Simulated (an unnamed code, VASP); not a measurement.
How long does r²SCAN take for Ba2ZrS4?

The system is a crystal of composition Ba2ZrS4. A relaxation of cell and atoms at the r²SCAN+rVV10 level (7 atoms, 6×6×6 k mesh) took 4.8 min in the unnamed code, on 2 threads of an AMD EPYC 7R13 (Zen 3).

Starting cell: 7 atoms, space group I-4, edges of 8.357 Å, angles of 135.3°, 135.3° and 65°, 40.62 Å³ per atom. Relaxation of cell and atoms, computed with the unnamed code. Settings: plane waves to 500 eV with PAW; a 6×6×6 k mesh; no spin polarisation. r²SCAN+rVV10 took 4.8 min on 2 threads of an AMD EPYC 7R13 (Zen 3). Result: relaxed volume 40.37 Å³/atom, gap 3.29 eV.

The cell is the same as at the start above. Single point with forces and stress, computed with VASP 6.6.1. Settings: plane waves to 500 eV with PAW (Ba_sv, S, Zr_sv); a 6×6×6 k mesh; no spin polarisation. PBEsol result: gap 2.92 eV, pressure 0.3 GPa, largest force 0.076 eV/Å.

The r²SCAN+rVV10 run was launched with:
    dft run input.yaml --threads 2 --pin off --max-ram 20275MiB --backend cpu --events-out ev --progress --plain --runs-dir out

Each time is the wall time of a single run on a shared host, where other jobs can slow it. The times of the unnamed code are those of a development build of December 2026. Gaps are read on the k mesh, which can miss the band edges. The results hold for the settings shown, and need not be converged.
